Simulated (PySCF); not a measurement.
# What B97-D and WP04 cost for C4H3BCl2

C4H3BCl2 (SMILES C=CC#CB(Cl)Cl) has 10 atoms, and is taken here as neutral and with spin multiplicity 1. An NMR calculation at the WP04/pcSseg-1 level (148 basis functions) needed 11 s in PySCF, on 1 thread of an Arm Neoverse V2. Every run below took under a minute.

Neighbour distances: B–Cl 1.75 Å, C–C 1.22 to 1.42 Å, B–C 1.51 Å, C–H 1.09 to 1.10 Å. NMR calculations, run with PySCF 2.14.0 (with in-house routines). Settings: pcSseg-1 (148 functions); density fitting. Hardware for each run: 1 thread of an Arm Neoverse V2.

| Method | Mean C shielding (ppm) | Mean H shielding (ppm) | HOMO–LUMO gap (eV) | Wall time |
| --- | --- | --- | --- | --- |
| B97-D | 60.7 | 25.22 | 3.40 | 15 s |
| KT3 | 68.9 | 25.23 | 3.39 | 14 s |
| WP04 | 51.7 | 25.54 | 4.28 | 11 s |
| mPW1PW91 | 59.4 | 24.98 | 5.15 | 11 s |
| ωB97X-D | 61.0 | 25.05 | 8.58 | 15 s |

With matching settings and hardware, ωB97X-D took about as long as B97-D.

Times are wall-clock times, each measured once on a shared host, where other jobs can slow it. The results hold for the settings shown, and need not be converged.
